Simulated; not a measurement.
# Gd2GeBr2: results and run times by method

The system is a crystal of composition Gd2GeBr2. A relaxation of cell and atoms at the r²SCAN level (5 atoms, 9×9×4 k mesh) took 78 s, on 8 threads of an Intel Xeon Platinum 8259CL (Cascade Lake).

Starting cell: 5 atoms, space group P-3m1, edges of 4.204, 4.204 and 10.121 Å, angles of 90°, 90° and 120°, 30.97 Å³ per atom. Relaxations of cell and atoms, computed with an electronic-structure code. Further output: populations. Settings: a 9×9×4 k mesh; spin-polarised.
- PBE (plane waves to 420 eV with PAW; also fields on a grid): 61 s on 8 threads of an Intel Xeon Platinum 8375C (Ice Lake); relaxed volume 32.71 Å³/atom, gap 0.04 eV, net moment 14.00 μB
- PBEsol (plane waves to 420 eV with PAW; also fields on a grid): 56 s on 8 threads of an Intel Xeon Platinum 8375C (Ice Lake); relaxed volume 29.63 Å³/atom, no gap, net moment 14.00 μB
- r²SCAN (plane waves to 500 eV with PAW): 78 s on 8 threads of an Intel Xeon Platinum 8259CL (Cascade Lake); relaxed volume 30.78 Å³/atom, gap 0.18 eV, net moment 14.00 μB

No ratio to PBE is drawn for r²SCAN, since the runs differ in hardware and settings.

The r²SCAN run was launched with `dft run input.yaml --threads 8 --pin off --max-ram 14336MiB --backend cpu --events-out ev --progress --plain --runs-dir out`.

Times are wall-clock times, each measured once on a shared host, where other jobs can slow it. The times of the program are those of a development build of December 2026. Gaps are read on the k mesh, which can miss the band edges. Some runs may not have reached the lowest state. Results belong to these settings; their convergence is not shown here.
